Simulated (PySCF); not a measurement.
# Timings for CH4ClFNNb: PBE, MP2 and more

CH4ClFNNb (SMILES [CH3][Nb](=[NH])([F])[Cl]) has 9 atoms, and is taken here as neutral and with spin multiplicity 1. A run at the MP2/def2-SVP level (111 basis functions) needed 67 s in PySCF, on 1 thread of an Intel Xeon at 2.5 GHz (Skylake/Cascade Lake). Every run below took under ten minutes.

Neighbour distances include: Nb–Cl 2.30 Å, Nb–F 1.87 Å, Nb–N 1.73 Å, Nb–C 2.13 Å. Single points, computed with PySCF 2.14.0. Each run used 1 thread of an Intel Xeon at 2.5 GHz (Skylake/Cascade Lake).

| Method | Basis | Energy (hartree) | Correlation energy (hartree) | HOMO–LUMO gap (eV) | Dipole (D) | Wall time | Notes |
| --- | --- | --- | --- | --- | --- | --- | --- |
| PBE | def2-TZVP (194 functions) | −712.18673 | – | 4.03 | 1.51 | 5.0 min | core potential; also forces |
| HF | def2-SVP (111 functions) | −709.78426 | – | 13.17 | 1.72 | 38 s | core potential; also forces |
| PBE0 | def2-SVP (111 functions) | −711.78055 | – | 6.30 | 1.67 | 1.7 min | core potential; also forces |
| MP2 | def2-SVP (111 functions) | −710.76346 | −0.97919 | – | – | 67 s | 8 frozen orbitals; core potential; also forces |
| CCSD(T) | STO-3G (55 functions) | −4362.68573 | −0.37254 | – | – | 6.0 s | 22 frozen orbitals |

On like hardware and at like settings, MP2/def2-SVP took about 0.66 times as long as PBE0/def2-SVP. A ratio under one can come from fewer iterations or a quieter host. No ratio to PBE0/def2-SVP is drawn for CCSD(T)/STO-3G, since the runs differ in settings.

The MP2/def2-SVP run was launched with `OMP_NUM_THREADS=1 python input.py`.

Each time is the wall time of a single run on a shared host, where other jobs can slow it. The results hold for the settings shown, and need not be converged.
